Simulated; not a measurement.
# CH7AlO3Si at 8 levels of theory: results, times and hardware

CH7AlO3Si has 13 atoms, and is taken here with a charge of +1 and with spin multiplicity 2. A run at the CCSD(T)/def2-TZVPP level (306 basis functions) needed 34 s, on one NVIDIA H100 GPU and 2 threads of an AMD EPYC 7R13 (Zen 3). Every run below took under a minute.

Neighbour distances include: Si–O 1.62 Å, Al–O 1.67 to 1.69 Å, C–O 1.40 Å, Si–H 1.49 Å. Single points, run with an electronic-structure code. Settings: unrestricted. Hardware for each run: one NVIDIA H100 GPU and 2 threads of an AMD EPYC 7R13 (Zen 3).

| Method | Basis | Energy (hartree) | Correlation energy (hartree) | Wall time | Notes |
| --- | --- | --- | --- | --- | --- |
| PBE-D4 | def2-TZVPP (306 functions) | −799.31232 | – | 37 s |  |
| r²SCAN-D4 | def2-TZVPP (306 functions) | −799.70670 | – | 45 s |  |
| B3LYP-D4 | def2-TZVPP (306 functions) | −799.94593 | – | 40 s |  |
| PBE0-D4 | def2-TZVPP (306 functions) | −799.34948 | – | 13 s |  |
| ωB97M-V | def2-TZVPP (306 functions) | −799.73045 | – | 23 s |  |
| B2PLYP | def2-TZVPP (306 functions) | −799.44771 | – | 12 s | 14 frozen orbitals |
| MP2 | def2-QZVPP (578 functions) | −798.52594 | −1.10258 | 19 s | 14 frozen orbitals |
| CCSD(T) | def2-TZVPP (306 functions) | −798.50654 | −1.11347 | 34 s | 14 frozen orbitals |

No ratio to PBE-D4/def2-TZVPP is drawn for the higher levels, because of different settings or searches for a lower state.

The CCSD(T)/def2-TZVPP run was launched with `dft run in.yaml --threads 2 --pin off --events-out ev --progress --plain --max-ram 20480MiB --backend cuda --devices 0, --max-vram 18GiB`.

Each time is the wall time of a single run on a shared host, where other jobs can slow it. Other jobs may have used the GPU too. The program was a development build of December 2026, and later builds may differ in speed. Unless noted, its times include a search for a lower state from other starts. Results belong to these settings; their convergence is not shown here.
